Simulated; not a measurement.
# C13H11IO3S: results and run times by method

C13H11IO3S has 29 atoms, and is taken here with a charge of −1 and with spin multiplicity 2. A run at the PBE0-D4/def2-TZVP level (649 basis functions) needed 38 s, on one NVIDIA H100 GPU and 2 threads of an AMD EPYC 7R13 (Zen 3). Every run below took under a minute.

Neighbour distances include: O–I 2.36 Å, C–I 2.14 to 2.16 Å, S–O 1.49 to 1.58 Å, C–S 1.81 Å. Single points, computed with an electronic-structure code. Settings: def2-TZVP (649 functions); unrestricted; no search from other starts; density fitting; core potential. Each one ran with one NVIDIA H100 GPU and 2 threads of an AMD EPYC 7R13 (Zen 3).

| Method | Energy (hartree) | Wall time | Notes |
| --- | --- | --- | --- |
| PBE-D4 | −1422.84409 | 13 s | started from an earlier run |
| BHLYP-D4 | −1423.37565 | 16 s | started from an earlier run |
| PBE0-D4 | −1422.90635 | 38 s |  |

No ratio to PBE-D4 is drawn for BHLYP-D4 or PBE0-D4, because of different settings or a start from an earlier run. The highest filled level lies above zero in at least one run, where the extra charge is then held only by the finite basis.

The PBE0-D4 run was launched with `dft run in.yaml --threads 2 --pin off --events-out ev --progress --plain --max-ram 20480MiB --backend cuda --devices 0, --max-vram 18GiB`.

Times are wall-clock times, each measured once on a shared host, where other jobs can slow it. Other jobs may have used the GPU too. The times of the program are those of a development build of December 2026. The results hold for the settings shown, and need not be converged.
